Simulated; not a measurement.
# C5H8FNSi: results and run times by method

C5H8FNSi (SMILES Cc1cccn1[SiH2]F) has 16 atoms, and is taken here as neutral and with spin multiplicity 3, which need not be its ground state. A run at the CCSD(T)/def2-SVP level (156 basis functions) finished in 4.0 min, on 4 threads of an Arm Neoverse V1.

Neighbour distances include: Si–F 1.64 Å, Si–N 1.73 Å, C–N 1.44 Å, C–C 1.36 to 1.50 Å. Single points, computed with an electronic-structure code. Settings: unrestricted. Each one ran with 4 threads of an Arm Neoverse V1.

| Method | Basis | Energy (hartree) | Correlation energy (hartree) | Wall time | Notes |
| --- | --- | --- | --- | --- | --- |
| MP2 | def2-TZVPP (371 functions) | −638.27986 | −1.32050 | 24 s | 12 frozen orbitals |
| CCSD(T) | def2-SVP (156 functions) | −637.62051 | −1.17058 | 4.0 min | 12 frozen orbitals |

No ratio is drawn from the two times, since the runs differ in settings. ⟨S²⟩ of the unrestricted determinant reaches 2.17, against 2.00 for a pure spin state.

The CCSD(T)/def2-SVP run was launched with `dft run input.yaml --threads 4 --pin off --max-ram 7830MiB --events-out events.jsonl --progress --plain --runs-dir runs`.

Each time is the wall time of a single run on a host shared with other jobs, which makes it rough. The program was a development build of December 2026, and later builds may differ in speed. Unless noted, its times include a search for a lower state from other starts. The results hold for the settings shown, and need not be converged.
